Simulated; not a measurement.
# Al7Sb6H22 at 3 levels of theory: results, times and hardware

Al7Sb6H22 has 35 atoms, and is taken here as neutral and with spin multiplicity 2. A run at the PBE0-D4/def2-TZVP level (691 basis functions) finished in 17 s, on one NVIDIA H100 GPU and 2 threads of an AMD EPYC 7R13 (Zen 3). Every run below took under a minute.

Neighbour distances: Al–Sb 2.70 to 2.72 Å, Sb–H 1.72 to 1.73 Å, Al–H 1.60 to 1.61 Å. Single points, computed with an electronic-structure code. Settings: def2-TZVP (691 functions); unrestricted; no search from other starts; density fitting; core potential. Each run used one NVIDIA H100 GPU and 2 threads of an AMD EPYC 7R13 (Zen 3).
- PBE-D4 (started from an earlier run): 13 s; energy −3150.93098 hartree
- PBE0-D4: 17 s; energy −3151.18124 hartree
- ωB97X-V (started from an earlier run): 55 s; energy −3151.50813 hartree

No ratio to PBE-D4 is drawn for PBE0-D4 or ωB97X-V, because of different settings or a start from an earlier run.

The PBE0-D4 run was launched with `dft run in.yaml --threads 2 --pin off --events-out ev --progress --plain --max-ram 22528MiB --backend cuda --devices 0, --max-vram 18GiB`.

Each time is the wall time of a single run on a host shared with other jobs, which makes it rough. Other jobs may have used the GPU too. The times of the program are those of a development build of December 2026. Results belong to these settings; their convergence is not shown here.
